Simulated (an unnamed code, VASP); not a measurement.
# Ga12Sb7As5: PBEsol and HSE06

The system is an interface cell of composition Ga12Sb7As5. A run at the HSE06 level (24 atoms, 4×4×1 k mesh) finished in 40 s in the unnamed code, on one NVIDIA GB300 GPU and 8 threads of an Arm Neoverse V2.

Cell: 24 atoms, edges of 4.002, 4.002 and 36.916 Å, angles of 90°. Single point with forces, populations and analysis of states, computed with the unnamed code. Settings: plane waves to 420 eV with PAW; a 4×4×1 k mesh; no spin polarisation. HSE06 took 40 s on one NVIDIA GB300 GPU and 8 threads of an Arm Neoverse V2. Result: gap 0.67 eV, largest force 0.066 eV/Å.

The cell is the same as above. Single point with forces, stress and fields on a grid, run with VASP 6.6.1. Settings: plane waves to 400 eV with PAW (As, Ga_d, Sb); a 6×6×1 k mesh; no spin polarisation; PBEsol. Result: no gap, largest force 0.015 eV/Å.

Each time is the wall time of a single run on a shared host, where other jobs can slow it. Other jobs may have used the GPU too. The unnamed code was a development build of December 2026, and later builds may differ in speed. Gaps lie between the cell's highest filled and lowest empty level on the k mesh. Results belong to these settings; their convergence is not shown here.
